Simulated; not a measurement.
# Mg6Se6: results and run times by method

Mg6Se6 has 12 atoms, and is taken here as neutral and with spin multiplicity 3, which need not be its ground state. A run at the r²SCAN-D4/def2-SVP level (300 basis functions) finished in 2.0 min, on 4 threads of an Arm Neoverse V2, building on an earlier run. Every run below took under five minutes.

Neighbour distances: Mg–Se 2.52 to 2.80 Å, Mg–Mg 2.95 to 3.28 Å. Single points, run with an electronic-structure code. Settings: def2-SVP (300 functions); unrestricted; no search from other starts. Each one ran with 4 threads of an Arm Neoverse V2.

| Method | Energy (hartree) | Wall time | Notes |
| --- | --- | --- | --- |
| PBE-D4 | −15605.41954 | 51 s |  |
| r²SCAN-D4 | −15608.13831 | 2.0 min | started from an earlier run |

No cost ratio is given, since the runs differ in settings.

The r²SCAN-D4 run was launched with `dft run in.yaml --threads 4 --pin off --events-out ev --progress --plain --max-ram 6963MiB`.

Each time is the wall time of a single run on a host shared with other jobs, which makes it rough. The times of the program are those of a development build of December 2026. Results belong to these settings; their convergence is not shown here.
